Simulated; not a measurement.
# How long does CCSD(T) take for Li4Te2?

Li4Te2 has 6 atoms, and is taken here with a charge of +1 and with spin multiplicity 4, which need not be its ground state. A run at the CCSD(T)/def2-SVP level (88 basis functions) finished in 8.0 s, on 4 threads of an AMD EPYC 9B45 (Zen 5), building on an earlier run. Every run below took under ten seconds.

Neighbour distances: Te–Te 3.35 Å, Li–Te 2.69 to 2.98 Å, Li–Li 2.83 to 3.11 Å. Single points, computed with an electronic-structure code. Settings: unrestricted; no search from other starts; core potential; started from an earlier run. Each run used 4 threads of an AMD EPYC 9B45 (Zen 5).

| Method | Basis | Energy (hartree) | Correlation energy (hartree) | Wall time | Notes |
| --- | --- | --- | --- | --- | --- |
| PBE-D4 | def2-TZVP (156 functions) | −565.96973 | – | 1.1 s |  |
| revPBE-D4 | def2-TZVP (156 functions) | −566.16559 | – | 1.1 s |  |
| r²SCAN-D4 | def2-TZVP (156 functions) | −566.26635 | – | 2.1 s |  |
| BHLYP-D4 | def2-TZVP (156 functions) | −565.95341 | – | 3.4 s |  |
| HSE06-D4 | def2-TZVP (156 functions) | −566.01414 | – | 1.8 s |  |
| PBE0-D4 | def2-TZVP (156 functions) | −566.02048 | – | 1.9 s |  |
| PBE-QIDH | def2-TZVP (156 functions) | −565.69443 | – | 3.3 s | 8 frozen orbitals |
| MP2 | def2-TZVP (156 functions) | −564.82082 | −1.03672 | 1.4 s | 8 frozen orbitals |
| RPA@PBE | def2-TZVP (156 functions) | −565.20029 | −1.46208 | 2.3 s | 8 frozen orbitals |
| CCSD(T) | def2-SVP (88 functions) | −564.02268 | −0.27550 | 8.0 s | 8 frozen orbitals |

No ratio to PBE-D4/def2-TZVP is drawn for the higher levels, because of different settings or a start from an earlier run.

The CCSD(T)/def2-SVP run was launched with `dft run in.yaml --threads 4 --pin off --events-out ev --progress --plain --max-ram 3916MiB`.

Each time is the wall time of a single run on a shared host, where other jobs can slow it. The times of the program are those of a development build of December 2026. The results hold for the settings shown, and need not be converged.
